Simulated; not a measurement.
C2H5Bi: results and run times by method

C2H5Bi has 8 atoms, and is taken here with a charge of −1 and with spin multiplicity 2. A run at the CCSD/def2-SVP level (79 basis functions) took 1.9 min, on 4 threads of an Arm Neoverse V2.

Neighbour distances: C–Bi 2.26 Å, C–C 1.33 Å, Bi–H 1.81 Å, C–H 1.09 to 1.10 Å. Single points, computed with an electronic-structure code. Settings: def2-TZVPD (175 functions); unrestricted; no search from other starts; core potential; started from an earlier run. Each one ran with 4 threads of an Arm Neoverse V2.

Method     Energy (hartree)  Wall time
PBE-D4     −293.71897        6.5 s
r²SCAN-D4  −293.84237        14 s
PBE0-D4    −293.69691        9.5 s

No ratio to PBE-D4 is drawn for r²SCAN-D4 or PBE0-D4, because of a start from an earlier run. The highest filled level lies above zero in at least one run, where the extra charge is then held only by the finite basis.

Another geometry was used too. Neighbour distances: C–Bi 2.30 Å, C–C 1.34 Å, Bi–H 1.75 to 1.82 Å, C–H 1.03 to 1.17 Å. The geometry need not be a minimum. Single point, run with an electronic-structure code. Settings: def2-SVP (79 functions); unrestricted; core potential. CCSD (no frozen orbitals) took 1.9 min on 4 threads of an Arm Neoverse V2. Result: energy −292.44572 hartree, correlation energy −0.46412 hartree.

The CCSD/def2-SVP run was launched with:
    dft run in.yaml --threads 4 --pin off --events-out ev --progress --plain --max-ram 3916MiB

Each time is the wall time of a single run on a host shared with other jobs, which makes it rough. The program was a development build of December 2026, and later builds may differ in speed. Unless noted, its times include a search for a lower state from other starts. Results belong to these settings; their convergence is not shown here.
